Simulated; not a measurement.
# C2HFTe: results and run times by method

C2HFTe (SMILES F[C]C=[Te]) has 5 atoms, and is taken here as neutral and with spin multiplicity 3, which need not be its ground state. A run at the r²SCAN-D4/def2-SVP level (73 basis functions) took 3.6 s, on 1 thread of an Arm Neoverse V1. Every run below took under ten seconds.

Neighbour distances: C–Te 2.08 Å, C–F 1.32 Å, C–C 1.31 Å, C–H 1.09 Å. Single points, run with an electronic-structure code. Settings: unrestricted. Each run used 1 thread of an Arm Neoverse V1.

| Method | Basis | Energy (hartree) | Wall time | Notes |
| --- | --- | --- | --- | --- |
| r²SCAN-D4 | def2-SVP (73 functions) | −444.42036 | 3.6 s | no search from other starts; core potential |
| HF | STO-3G (43 functions) | −6720.46118 | 2.1 s |  |

No ratio is drawn from the two times, since the runs differ in settings. ⟨S²⟩ of the unrestricted determinant reaches 2.31, against 2.00 for a pure spin state.

The r²SCAN-D4/def2-SVP run was launched with `dft run input.yaml --threads 1 --pin off --max-ram 2610MiB --events-out events.jsonl --progress --plain --runs-dir runs`.

Each time is the wall time of a single run on a shared host, where other jobs can slow it. The times of the program are those of a development build of December 2026. Unless noted, its times include a search for a lower state from other starts. The results hold for the settings shown, and need not be converged.
